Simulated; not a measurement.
# What HF and r²SCAN cost for C4H3BF2

C4H3BF2 (SMILES FC1=CC(F)=CB1) has 10 atoms, and is taken here as neutral and with spin multiplicity 1. A run at the r²SCAN-D4/def2-SVP level (113 basis functions) finished in 2.0 s, on 2 threads of an Arm Neoverse V2. Every run below took under ten seconds.

Neighbour distances include: C–F 1.33 to 1.34 Å, C–C 1.33 to 1.48 Å, B–C 1.55 to 1.60 Å, C–H 1.08 Å. Single points, computed with an electronic-structure code. Hardware for each run: 2 threads of an Arm Neoverse V2.

| Method | Basis | Energy (hartree) | HOMO–LUMO gap (eV) | Wall time | Notes |
| --- | --- | --- | --- | --- | --- |
| r²SCAN-D4 | def2-SVP (113 functions) | −378.21303 | 1.85 | 2.0 s | no search from other starts |
| HF | STO-3G (38 functions) | −371.74437 | – | 0.18 s |  |

No cost ratio is given, since the runs differ in settings.

The r²SCAN-D4/def2-SVP run was launched with `dft run input.yaml --threads 2 --pin off --max-ram 5220MiB --events-out events.jsonl --progress --plain --runs-dir runs`.

Each time is the wall time of a single run on a host shared with other jobs, which makes it rough. The program was a development build of December 2026, and later builds may differ in speed. Unless noted, its times include a search for a lower state from other starts. Results belong to these settings; their convergence is not shown here.
